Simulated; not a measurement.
# How long does r²SCAN take for C3H2AlO?

C3H2AlO has 7 atoms, and is taken here with a charge of −1 and with spin multiplicity 1. A run at the r²SCAN-D4/def2-SVPD level (123 basis functions) needed 1.7 s, on 2 threads of an Arm Neoverse V2. Every run below took under ten seconds.

Neighbour distances include: Al–O 1.84 Å, Al–C 2.09 to 2.15 Å, C–O 1.33 Å, C–C 1.26 to 1.45 Å. Single points, computed with an electronic-structure code. Each one ran with 2 threads of an Arm Neoverse V2.
- r²SCAN-D4 (def2-SVPD, 123 functions; no search from other starts): 1.7 s; energy −432.75826 hartree
- HF (STO-3G, 31 functions): 0.10 s; energy −425.98004 hartree

No ratio is drawn from the two times, since the runs differ in settings.

The r²SCAN-D4/def2-SVPD run was launched with `dft run input.yaml --threads 2 --pin off --max-ram 4350MiB --events-out events.jsonl --progress --plain --runs-dir runs`.

Each time is the wall time of a single run on a host shared with other jobs, which makes it rough. The program was a development build of December 2026, and later builds may differ in speed. Unless noted, its times include a search for a lower state from other starts. The results hold for the settings shown, and need not be converged.
